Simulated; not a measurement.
# How long does B3LYP take for Si2NH5F?

Si2NH5F (SMILES N[SiH](F)[SiH2+]) has 9 atoms, and is taken here with a charge of +1 and with spin multiplicity 1. A geometry optimisation at the B3LYP-D4/def2-SVP level (89 basis functions) needed 16 s, on 2 threads of an AMD EPYC 9R45 (Zen 5). Every run below took under a minute.

Neighbour distances include: Si–Si 2.40 Å, Si–F 1.60 Å, Si–N 1.70 Å, Si–H 1.46 to 1.47 Å. Single points, run with an electronic-structure code. Each one ran with 1 thread of an Intel Xeon Platinum 8259CL (Cascade Lake).

| Method | Basis | Energy (hartree) | HOMO–LUMO gap (eV) | Wall time | Notes |
| --- | --- | --- | --- | --- | --- |
| r²SCAN-D4 | def2-SVP (89 functions) | −735.89867 | 1.23 | 2.4 s | no search from other starts |
| HF | STO-3G (33 functions) | −725.71395 | – | 0.34 s |  |

No cost ratio is given, since the runs differ in settings.

Neighbour distances at the start include: Si–Si 2.30 Å, Si–F 1.63 Å, Si–N 2.07 Å, Si–H 1.44 to 1.48 Å. Geometry optimisation, run with an electronic-structure code. Settings: def2-SVP (89 functions). B3LYP-D4 took 16 s on 2 threads of an AMD EPYC 9R45 (Zen 5). Result: energy −736.12276 hartree.

The B3LYP-D4/def2-SVP run was launched with `dft run input.yaml --threads 2 --pin off --max-ram 3072MiB --backend cpu --events-out ev --progress --plain --runs-dir out`.

Each time is the wall time of a single run on a shared host, where other jobs can slow it. The times of the program are those of a development build of December 2026. Unless noted, its times include a search for a lower state from other starts. The results hold for the settings shown, and need not be converged.
